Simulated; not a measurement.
# The cost of calculations on CH5GaO2Si

CH5GaO2Si has 10 atoms, and is taken here as neutral and with spin multiplicity 3, which need not be its ground state. A run at the PBE0-DH/aug-cc-pVTZ level (362 basis functions) needed 64 s, on 4 threads of an AMD EPYC 9R45 (Zen 5). Every run below took under five minutes.

Neighbour distances include: Ga–Si 2.38 Å, Ga–O 1.82 Å, Ga–C 2.28 Å, C–O 1.41 Å. Single point with forces, run with an electronic-structure code. Settings: def2-SVP (117 functions); unrestricted. PBE0-D3(BJ)-ATM took 4.2 s on 4 threads of an AMD EPYC 9R45 (Zen 5). Result: energy −2404.69317 hartree, dipole 3.57 D.

Another geometry was used too. Neighbour distances include: Ga–Si 2.50 Å, Ga–O 1.91 Å, Ga–C 2.39 Å, C–O 1.49 Å. The geometry need not be a minimum. Single point with forces, computed with an electronic-structure code. Settings: aug-cc-pVTZ (362 functions); unrestricted. PBE0-DH (17 frozen orbitals) took 64 s on 4 threads of an AMD EPYC 9R45 (Zen 5). Result: energy −2405.13825 hartree.

The PBE0-DH/aug-cc-pVTZ run was launched with `dft run in.yaml --threads 4 --pin off --events-out ev --progress --plain --max-ram 10444MiB`.

Times are wall-clock times, each measured once on a shared host, where other jobs can slow it. The times of the program are those of a development build of December 2026. Unless noted, its times include a search for a lower state from other starts. Results belong to these settings; their convergence is not shown here.
